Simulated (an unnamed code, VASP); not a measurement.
What PBE and HSE06 cost for Mg3SiO

The system is a crystal of composition Mg3SiO. A run at the HSE06 level (5 atoms, 4×4×4 k mesh) took 16 s in the unnamed code, on 4 threads of an Arm Neoverse N1.

Cell: 5 atoms, space group Pm-3m, edges of 4.184 Å, angles of 90°, 14.65 Å³ per atom. Single points with forces and stress, computed with the unnamed code. Settings: no spin polarisation.

Method  Basis        k mesh  Gap (eV)  Pressure (GPa)  Wall time  Hardware                                            Notes
PBE     PAW, 420 eV  6×6×6   none      2.3             1.6 s      2 threads, Arm Neoverse V2                          also bands on a path
r²SCAN  PAW, 500 eV  6×6×6   0.24      0.0             2.9 s      2 threads, Arm Neoverse V2
HSE06   PAW, 420 eV  4×4×4   0.19      0.4             16 s       4 threads, Arm Neoverse N1
HSE06   PAW, 420 eV  4×4×4   0.19      0.4             50 s       1 × NVIDIA H100 + 2 threads, AMD EPYC 7R13 (Zen 3)  also bands on a path

No ratio to PBE is drawn for r²SCAN, HSE06 (CPU) or HSE06 (GPU), since the runs differ in hardware or settings.

Starting cell: 5 atoms, space group Pm-3m, edges of 4.221 Å, angles of 90°, 15.04 Å³ per atom. Relaxations of cell and atoms, computed with VASP 6.6.1. Settings: plane waves to 600 eV with PAW (Mg, O, Si); a 6×6×6 k mesh; no spin polarisation. Each run used 1 MPI rank on an Intel Xeon 6975P-C (Granite Rapids).

Method  Relaxed volume (Å³/atom)  Gap (eV)
LDA     14.05                     0.17
r²SCAN  14.55                     0.24

The cell relaxes to 14.55 Å³ per atom with r²SCAN, against 14.05 with LDA.

The HSE06 (CPU) run was launched with:
    dft run input.yaml --threads 4 --pin off --max-ram 4608MiB --backend cpu --events-out ev --progress --plain --runs-dir out

Each time is the wall time of a single run on a host shared with other jobs, which makes it rough. Other jobs may have used the GPU too. The unnamed code was a development build of December 2026, and later builds may differ in speed. Gaps are read on the k mesh, which can miss the band edges. Results belong to these settings; their convergence is not shown here.
